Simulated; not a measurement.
# AlH3 at 2 levels of theory: results, times and hardware

The system is a crystal of composition AlH3. A run at the r²SCAN level (8 atoms, 6×6×8 k mesh) needed 8.8 s, on 1 thread of an Arm Neoverse V1. Every run below took under five minutes.

Cell: 8 atoms, space group P4/mbm, edges of 4.716, 4.716 and 3.430 Å, angles of 90°, 9.54 Å³ per atom. Single points with forces and stress, computed with an electronic-structure code. Settings: a 6×6×8 k mesh; no spin polarisation. Hardware for each run: 1 thread of an Arm Neoverse V1.
- PBE (plane waves to 420 eV with PAW; also bands on a path, DOS, Bader charges, populations and fields on a grid): 73 s; gap 0.81 eV, pressure 0.0 GPa, largest force 0.001 eV/Å
- r²SCAN (plane waves to 500 eV with PAW): 8.8 s; gap 1.44 eV, pressure −2.0 GPa, largest force 0.050 eV/Å

No cost ratio is given, since the runs differ in settings.

The r²SCAN run was launched with `dft run input.yaml --threads 1 --pin off --max-ram 2560MiB --backend cpu --events-out ev --progress --plain --runs-dir out`.

Times are wall-clock times, each measured once on a host shared with other jobs, which makes it rough. The program was a development build of December 2026, and later builds may differ in speed. Gaps are read on the k mesh, which can miss the band edges. The results hold for the settings shown, and need not be converged.
